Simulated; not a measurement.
What PBE and HSE06 cost for CuAs

The system is a crystal of composition CuAs. A run at the HSE06 level (4 atoms, 6×6×4 k mesh) took 14 s, on 4 threads of an AMD EPYC 9R45 (Zen 5).

Cell: 4 atoms, space group P6_3/mmc, edges of 3.830, 3.830 and 4.960 Å, angles of 90°, 90° and 120°, 15.75 Å³ per atom. Single points with forces, computed with an electronic-structure code. Settings: a 6×6×4 k mesh; no spin polarisation.

Method  Basis        Gap (eV)  Pressure (GPa)  Wall time  Hardware                          Notes
PBE     PAW, 420 eV  none      3.4             1.3 s      2 threads, Arm Neoverse V2        also stress
r²SCAN  PAW, 500 eV  none      0.2             9.4 s      1 thread, Arm Neoverse V1         also stress
HSE06   PAW, 600 eV  none      –               14 s       4 threads, AMD EPYC 9R45 (Zen 5)

No ratio to PBE is drawn for r²SCAN or HSE06, since the runs differ in hardware and settings.

The starting cell is the same as above. Relaxations of cell and atoms, run with an electronic-structure code. Settings: a 12×12×10 k mesh; no spin polarisation.

Method  Basis        Relaxed volume (Å³/atom)  Gap (eV)  Wall time  Hardware
PBE     PAW, 420 eV  16.25                     none      76 s       1 thread, Arm Neoverse V2
r²SCAN  PAW, 500 eV  15.78                     none      2.4 min    1 thread, Arm Neoverse V1

No ratio is drawn from the two times, since the runs differ in hardware and settings.

The HSE06 run was launched with:
    dft run input.yaml --threads 4 --pin off --max-ram 14336MiB --backend cpu --events-out ev --progress --plain --runs-dir out

Each time is the wall time of a single run on a host shared with other jobs, which makes it rough. The times of the program are those of a development build of December 2026. The results hold for the settings shown, and need not be converged.
